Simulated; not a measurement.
BSiNH6Cl2 at 2 levels of theory: results, times and hardware

BSiNH6Cl2 has 11 atoms, and is taken here as neutral and with spin multiplicity 1. A geometry optimisation at the PBE0/def2-mTZVP level (122 basis functions) finished in 53 s, on 4 threads of an Arm Neoverse V1. Every run below took under five minutes.

Neighbour distances at the start include: B–Cl 1.76 to 1.77 Å, Si–N 1.75 Å, B–N 1.47 Å, Si–H 1.48 to 1.49 Å. No bond of normal length joins BSiNH4Cl2 and H2, which come within 2.26 Å. Geometry optimisation, run with an electronic-structure code. Settings: def2-mTZVP (122 functions). PBE0 took 53 s on 4 threads of an Arm Neoverse V1. Result: energy −1292.73216 hartree, dipole 2.47 D.

Neighbour distances at the start include: B–Cl 1.77 to 1.78 Å, Si–N 1.76 Å, B–N 1.47 Å, Si–H 1.48 to 1.49 Å. No bond of normal length joins BSiNH4Cl2 and H2, which come within 2.27 Å. Geometry optimisation, computed with an electronic-structure code. Settings: 6-31G* (99 functions). B3LYP-D4 took 61 s on 2 threads of an Intel Xeon 6975P-C (Granite Rapids). Result: energy −1293.23808 hartree, dipole 2.61 D.

The PBE0/def2-mTZVP run was launched with:
    dft run input.yaml --threads 4 --pin off --max-ram 5120MiB --backend cpu --events-out ev --progress --plain --runs-dir out

Each time is the wall time of a single run on a host shared with other jobs, which makes it rough. The times of the program are those of a development build of December 2026. Unless noted, its times include a search for a lower state from other starts. Results belong to these settings; their convergence is not shown here.
